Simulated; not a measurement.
# CH2MgOSi at 2 levels of theory: results, times and hardware

CH2MgOSi has 6 atoms, and is taken here as neutral and with spin multiplicity 1. A run at the r²SCAN-D4/def2-SVP level (74 basis functions) finished in 1.4 s, on 2 threads of an Arm Neoverse V1. Every run below took under ten seconds.

Neighbour distances: Mg–Si 2.42 Å, Si–O 1.52 Å, Si–C 1.80 Å, C–H 1.09 to 1.10 Å. Single points, computed with an electronic-structure code. Each run used 2 threads of an Arm Neoverse V1.

| Method | Basis | Energy (hartree) | Wall time | Notes |
| --- | --- | --- | --- | --- |
| r²SCAN-D4 | def2-SVP (74 functions) | −603.66359 | 1.4 s | no search from other starts |
| HF | STO-3G (30 functions) | −594.87462 | 0.12 s |  |

No ratio is drawn from the two times, since the runs differ in settings.

The r²SCAN-D4/def2-SVP run was launched with `dft run input.yaml --threads 2 --pin off --max-ram 4350MiB --events-out events.jsonl --progress --plain --runs-dir runs`.

Each time is the wall time of a single run on a shared host, where other jobs can slow it. The times of the program are those of a development build of December 2026. Unless noted, its times include a search for a lower state from other starts. Results belong to these settings; their convergence is not shown here.
